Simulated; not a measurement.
CH4ClGaSi: results and run times by method

CH4ClGaSi (SMILES [CH3][Ga]([SiH])[Cl]) has 8 atoms, and is taken here as neutral and with spin multiplicity 3, which need not be its ground state. A run at the r²SCAN-D4/def2-SVP level (102 basis functions) took 3.6 s, on 2 threads of an Arm Neoverse V2. Every run below took under ten seconds.

Neighbour distances include: Ga–Cl 2.12 Å, Ga–Si 2.40 Å, Ga–C 2.10 Å, Si–H 1.50 Å. Single points, run with an electronic-structure code. Settings: unrestricted. Each run used 2 threads of an Arm Neoverse V2.

Method     Basis                     Energy (hartree)  Wall time  Notes
r²SCAN-D4  def2-SVP (102 functions)  −2714.44973       3.6 s      no search from other starts
HF         STO-3G (45 functions)     −2680.90814       6.6 s

No cost ratio is given, since the runs differ in settings. ⟨S²⟩ of the unrestricted determinant reaches 2.28, against 2.00 for a pure spin state.

The r²SCAN-D4/def2-SVP run was launched with:
    dft run input.yaml --threads 2 --pin off --max-ram 4350MiB --events-out events.jsonl --progress --plain --runs-dir runs

Each time is the wall time of a single run on a shared host, where other jobs can slow it. The times of the program are those of a development build of December 2026. Unless noted, its times include a search for a lower state from other starts. The results hold for the settings shown, and need not be converged.
